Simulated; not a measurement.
The cost of calculations on C6H2N2S

C6H2N2S (SMILES C#Cc1ncc(C#N)s1) has 11 atoms, and is taken here as neutral and with spin multiplicity 1. A run at the CCSD(T)/def2-SVP level (140 basis functions) needed 60 s, on 2 threads of an Arm Neoverse V2.

Neighbour distances: C–S 1.74 to 1.77 Å, C–N 1.18 to 1.35 Å, C–C 1.23 to 1.42 Å, C–H 1.08 to 1.10 Å. Single points, run with an electronic-structure code. Each one ran with 2 threads of an Arm Neoverse V2.

Method   Basis                       Energy (hartree)  Correlation energy (hartree)  Wall time  Notes
MP2      def2-TZVPP (318 functions)  −736.29981        −1.47258                      21 s       13 frozen orbitals
CCSD(T)  def2-SVP (140 functions)    −735.59761        −1.29304                      60 s       13 frozen orbitals

No cost ratio is given, since the runs differ in settings.

Another geometry was used too. Neighbour distances: C–S 1.74 to 1.76 Å, C–N 1.15 to 1.34 Å, C–C 1.20 to 1.40 Å, C–H 1.05 to 1.08 Å. Single point, run with an electronic-structure code. Settings: def2-SVP (140 functions); no search from other starts. r²SCAN-D4 took 2.0 s on 4 threads of an Arm Neoverse V1. Result: energy −736.84140 hartree.

The CCSD(T)/def2-SVP run was launched with:
    dft run input.yaml --threads 2 --pin off --max-ram 5220MiB --events-out events.jsonl --progress --plain --runs-dir runs

Each time is the wall time of a single run on a host shared with other jobs, which makes it rough. The program was a development build of December 2026, and later builds may differ in speed. Unless noted, its times include a search for a lower state from other starts. Results belong to these settings; their convergence is not shown here.
